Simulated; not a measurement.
# What HF and r²SCAN cost for Si3H2F2

Si3H2F2 (SMILES F[SiH](F)[Si]#[SiH]) has 7 atoms, and is taken here as neutral and with spin multiplicity 1. A run at the r²SCAN-D4/def2-SVP level (92 basis functions) needed 3.9 s, on 1 thread of an Arm Neoverse V2. Every run below took under ten seconds.

Neighbour distances: Si–Si 2.27 to 2.30 Å, Si–F 1.62 to 1.63 Å, Si–H 1.45 to 1.52 Å. Single points, computed with an electronic-structure code. Each run used 1 thread of an Arm Neoverse V2.

| Method | Basis | Energy (hartree) | HOMO–LUMO gap (eV) | Wall time | Notes |
| --- | --- | --- | --- | --- | --- |
| r²SCAN-D4 | def2-SVP (92 functions) | −1068.76731 | 1.46 | 3.9 s | no search from other starts |
| HF | STO-3G (39 functions) | −1053.93895 | – | 0.26 s |  |

No ratio is drawn from the two times, since the runs differ in settings.

The r²SCAN-D4/def2-SVP run was launched with `dft run input.yaml --threads 1 --pin off --max-ram 2610MiB --events-out events.jsonl --progress --plain --runs-dir runs`.

Times are wall-clock times, each measured once on a shared host, where other jobs can slow it. The program was a development build of December 2026, and later builds may differ in speed. Unless noted, its times include a search for a lower state from other starts. Results belong to these settings; their convergence is not shown here.
